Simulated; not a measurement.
# C14H18F6MnO6: results and run times by method

C14H18F6MnO6 has 45 atoms, and is taken here with a charge of +1 and with spin multiplicity 7, which need not be its ground state. A run at the PBE0-D4/def2-TZVP level (959 basis functions) finished in 14 s, on one NVIDIA H100 GPU and 2 threads of an AMD EPYC 7R13 (Zen 3).

Neighbour distances include: Mn–O 2.08 to 2.36 Å, C–F 1.35 to 1.36 Å, C–O 1.27 to 1.44 Å, C–C 1.40 to 1.54 Å. Single points, run with an electronic-structure code. Settings: def2-TZVP (959 functions); unrestricted; no search from other starts; density fitting. Hardware for each run: one NVIDIA H100 GPU and 2 threads of an AMD EPYC 7R13 (Zen 3).
- PBE-D4 (started from an earlier run): 16 s; energy −2744.33545 hartree
- r²SCAN-D4 (started from an earlier run): 18 s; energy −2745.49208 hartree
- PBE0-D4: 14 s; energy −2744.37434 hartree

No ratio to PBE-D4 is drawn for r²SCAN-D4 or PBE0-D4, because of different settings or a start from an earlier run.

The PBE0-D4 run was launched with `dft run in.yaml --threads 2 --pin off --events-out ev --progress --plain --max-ram 31744MiB --backend cuda --devices 0, --max-vram 18GiB`.

Each time is the wall time of a single run on a shared host, where other jobs can slow it. Other jobs may have used the GPU too. The program was a development build of December 2026, and later builds may differ in speed. The results hold for the settings shown, and need not be converged.
